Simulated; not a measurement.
# CH3FSeSi: results and run times by method

CH3FSeSi (SMILES C[Si](F)=[Se]) has 7 atoms, and is taken here as neutral and with spin multiplicity 1. A run at the CCSD(T)/def2-TZVP level (165 basis functions) took 66 s, on 2 threads of an Arm Neoverse V1. Every run below took under five minutes.

Neighbour distances: Si–Se 2.07 Å, Si–F 1.62 Å, Si–C 1.85 Å, C–H 1.10 Å. Single points, computed with an electronic-structure code. Each run used 2 threads of an Arm Neoverse V1.

| Method | Basis | Energy (hartree) | Correlation energy (hartree) | HOMO–LUMO gap (eV) | Dipole (D) | Wall time | Notes |
| --- | --- | --- | --- | --- | --- | --- | --- |
| PBE0 | def2-TZVPD (204 functions) | −2830.41934 | – | 5.27 | 3.33 | 7.8 s | also forces |
| CCSD(T) | def2-TZVP (165 functions) | −2828.84105 | −0.84346 | – | – | 66 s | 16 frozen orbitals |

No cost ratio is given, since the runs differ in settings.

Another geometry was used too. Neighbour distances: Si–Se 2.09 Å, Si–F 1.61 Å, Si–C 1.89 Å, C–H 1.09 Å. Single point, computed with an electronic-structure code. Settings: def2-SVP (93 functions); no search from other starts. r²SCAN-D4 took 1.9 s on 2 threads of an Arm Neoverse V1. Result: energy −2830.29931 hartree.

The CCSD(T)/def2-TZVP run was launched with `dft run input.yaml --threads 2 --pin off --max-ram 4350MiB --events-out events.jsonl --progress --plain --runs-dir runs`.

Times are wall-clock times, each measured once on a shared host, where other jobs can slow it. The times of the program are those of a development build of December 2026. Unless noted, its times include a search for a lower state from other starts. Results belong to these settings; their convergence is not shown here.
